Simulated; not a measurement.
# CH7N3W at 3 levels of theory: results, times and hardware

CH7N3W has 12 atoms, and is taken here with a charge of −1 and with spin multiplicity 2. A run at the PBE0-D4/def2-TZVPD level (254 basis functions) finished in 13 s, on 4 threads of an Arm Neoverse V1. Every run below took under a minute.

Neighbour distances: W–N 1.96 Å, W–C 1.74 Å, N–H 1.01 to 1.02 Å, C–H 1.09 Å. Single points, computed with an electronic-structure code. Settings: def2-TZVPD (254 functions); unrestricted; no search from other starts; core potential. Each run used 4 threads of an Arm Neoverse V1.

| Method | Energy (hartree) | Wall time | Notes |
| --- | --- | --- | --- |
| PBE-D4 | −273.60749 | 16 s | started from an earlier run |
| PBE0-D4 | −273.54773 | 13 s |  |
| ωB97X-V | −273.67370 | 30 s | started from an earlier run |

No ratio to PBE-D4 is drawn for PBE0-D4 or ωB97X-V, because of different settings or a start from an earlier run. The highest filled level lies above zero in at least one run, where the extra charge is then held only by the finite basis.

The PBE0-D4 run was launched with `dft run in.yaml --threads 4 --pin off --events-out ev --progress --plain --max-ram 4787MiB`.

Each time is the wall time of a single run on a shared host, where other jobs can slow it. The program was a development build of December 2026, and later builds may differ in speed. Results belong to these settings; their convergence is not shown here.
